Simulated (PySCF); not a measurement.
# Timings for SiSbH4OCl3: PBE, CCSD(T) and more

SiSbH4OCl3 has 10 atoms, and is taken here as neutral and with spin multiplicity 1. A run at the CCSD(T)/def2-SVP level (132 basis functions) finished in 4.5 min in PySCF, on 2 threads of an Arm Neoverse V2. Every run below took under five minutes.

Neighbour distances: Sb–Cl 2.34 to 2.36 Å, Si–O 1.67 Å, Si–H 1.48 to 1.49 Å, O–H 0.96 Å. No bond of normal length joins SbCl3 and SiH4O, which come within 2.66 Å. Single points, computed with PySCF 2.14.0. Settings: density fitting; core potential. Each run used 2 threads of an Arm Neoverse V2.

| Method | Basis | Energy (hartree) | Correlation energy (hartree) | HOMO–LUMO gap (eV) | Dipole (D) | Wall time | Notes |
| --- | --- | --- | --- | --- | --- | --- | --- |
| PBE-D4 | def2-TZVPP (305 functions) | −1987.44492 | – | 4.66 | 3.33 | 58 s |  |
| SVWN5 | def2-TZVPP (305 functions) | −1981.72096 | – | 4.57 | 3.32 | 41 s |  |
| r²SCAN-D4 | def2-TZVPP (305 functions) | −1988.17879 | – | 5.09 | 3.44 | 2.0 min |  |
| B3LYP-D4 | def2-TZVPP (305 functions) | −1988.40533 | – | 6.11 | 3.52 | 56 s |  |
| PBE0-D4 | def2-TZVPP (305 functions) | −1987.59038 | – | 6.51 | 3.48 | 56 s |  |
| ωB97M-V | def2-TZVPP (305 functions) | −1988.07931 | – | 10.36 | 3.48 | 3.0 min |  |
| PBE-QIDH | def2-TZVPP (305 functions) | −1987.03447 | – | – | – | 52 s | 25 frozen orbitals |
| MP2 | def2-TZVPP (305 functions) | −1985.42521 | −1.28848 | – | – | 20 s | 25 frozen orbitals |
| CCSD(T) | def2-SVP (132 functions) | −1984.33223 | −0.89015 | – | – | 4.5 min | 25 frozen orbitals |

At the same numerical settings on the same kind of machine, ωB97M-V/def2-TZVPP took about 3.1 times as long as PBE-D4/def2-TZVPP, PBE-QIDH/def2-TZVPP about 0.90 times and MP2/def2-TZVPP about 0.34 times. A ratio under one can come from fewer iterations or a quieter host. No ratio to PBE-D4/def2-TZVPP is drawn for CCSD(T)/def2-SVP, since the runs differ in settings.

The CCSD(T)/def2-SVP run was launched with `python input.py`.

Each time is the wall time of a single run on a shared host, where other jobs can slow it. Results belong to these settings; their convergence is not shown here.
